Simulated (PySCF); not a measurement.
# NdPH3 at 2 levels of theory: results, times and hardware

NdPH3 has 5 atoms, and is taken here with a charge of +2 and with spin multiplicity 1. A run at the TPSSh level (64 basis functions) needed 2.3 s in PySCF, on 2 threads of an Arm Neoverse V2, building on an earlier run. Every run below took under ten seconds.

Neighbour distances: Nd–P 3.20 Å, P–H 1.42 Å. Single points with forces, computed with PySCF 2.14.0. Settings: Nd lcecp-0-SVP with ECP50, P def2-SVP, H def2-SVP (64 functions); density fitting; 4 f electrons in the core, outside the multiplicity; started from an earlier run. Each one ran with 2 threads of an Arm Neoverse V2.

| Method | Energy (hartree) | HOMO–LUMO gap (eV) | Wall time |
| --- | --- | --- | --- |
| r²SCAN | −370.22674 | 5.24 | 2.3 s |
| TPSSh | −370.27196 | 5.48 | 2.3 s |

No cost ratio is given, because of a start from an earlier run.

The TPSSh run was launched with `OMP_NUM_THREADS=2 python run.py`.

Times are wall-clock times, each measured once on a host shared with other jobs, which makes it rough. The results hold for the settings shown, and need not be converged.
